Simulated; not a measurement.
# The cost of calculations on CFO

CFO (SMILES [C-]#[O+].[F-]) has 3 atoms, and is taken here with a charge of −1 and with spin multiplicity 1. A run at the CCSD(T)/def2-TZVPPD level (117 basis functions) needed 6.5 s, on 2 threads of an Arm Neoverse N1. Every run below took under ten seconds.

Neighbour distances: C–O 1.17 Å. No bond of normal length joins F and CO, which come within 1.76 Å. Single points, computed with an electronic-structure code. Each run used 2 threads of an Arm Neoverse N1.

| Method | Basis | Energy (hartree) | Correlation energy (hartree) | HOMO–LUMO gap (eV) | Wall time | Notes |
| --- | --- | --- | --- | --- | --- | --- |
| BLYP-D4 | def2-TZVPPD (117 functions) | −213.27062 | – | – | 1.3 s |  |
| PBE-D4 | def2-TZVPPD (117 functions) | −213.06871 | – | – | 1.2 s |  |
| B97M-V | def2-TZVPPD (117 functions) | −213.21727 | – | – | 3.7 s |  |
| r²SCAN-D4 | def2-TZVPPD (117 functions) | −213.17719 | – | – | 2.5 s |  |
| HF | STO-3G (15 functions) | −209.00995 | – | – | 0.10 s |  |
| HSE06-D4 | def2-TZVPPD (117 functions) | −213.04327 | – | – | 1.7 s |  |
| PBE0-D4 | def2-TZVPPD (117 functions) | −213.05270 | – | 5.74 | 1.4 s |  |
| ωB97M-V | def2-TZVPPD (117 functions) | −213.22837 | – | – | 4.1 s |  |
| B2PLYP | def2-TZVPPD (117 functions) | −213.15237 | – | – | 2.6 s | 3 frozen orbitals |
| MP2 | def2-QZVPPD (195 functions) | −212.95435 | −0.70003 | – | 4.7 s | 3 frozen orbitals |
| CCSD(T) | def2-TZVPPD (117 functions) | −212.92170 | −0.67562 | – | 6.5 s | 3 frozen orbitals |

With matching settings and hardware, ωB97M-V/def2-TZVPPD took about 3.5 times as long as PBE-D4/def2-TZVPPD, B2PLYP/def2-TZVPPD about 2.2 times and CCSD(T)/def2-TZVPPD about 5.6 times. No ratio to PBE-D4/def2-TZVPPD is drawn for MP2/def2-QZVPPD, since the runs differ in settings.

The CCSD(T)/def2-TZVPPD run was launched with `dft run in.yaml --threads 2 --pin off --events-out ev --progress --plain --max-ram 5222MiB`.

Times are wall-clock times, each measured once on a shared host, where other jobs can slow it. The program was a development build of December 2026, and later builds may differ in speed. Unless noted, its times include a search for a lower state from other starts. The results hold for the settings shown, and need not be converged.
